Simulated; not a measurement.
# What PBE and r²SCAN cost for Na3Pd

The system is a crystal of composition Na3Pd. A relaxation of cell and atoms at the r²SCAN level (4 atoms, 6×6×6 k mesh) needed 26 s, on 1 thread of an Arm Neoverse V2.

Starting cell: 4 atoms, space group Pm-3m, edges of 4.137 Å, angles of 90°, 17.71 Å³ per atom. Relaxation of cell and atoms, run with an electronic-structure code. Settings: plane waves to 500 eV with PAW; a 6×6×6 k mesh; no spin polarisation. r²SCAN took 26 s on 1 thread of an Arm Neoverse V2. Result: relaxed volume 23.05 Å³/atom, no gap.

Starting cell: 4 atoms, space group Pm-3m, edges of 4.465 Å, angles of 90°, 22.26 Å³ per atom. Relaxation of cell and atoms, run with an electronic-structure code. Settings: plane waves to 420 eV with PAW; a 5×5×5 k mesh; no spin polarisation. PBE took 5.2 s on 1 thread of an AMD EPYC 9R45 (Zen 5). Result: relaxed volume 42.70 Å³/atom, no gap.

The r²SCAN run was launched with `dft run input.yaml --threads 1 --pin off --max-ram 2560MiB --backend cpu --events-out ev --progress --plain --runs-dir out`.

Times are wall-clock times, each measured once on a shared host, where other jobs can slow it. The program was a development build of December 2026, and later builds may differ in speed. The results hold for the settings shown, and need not be converged.
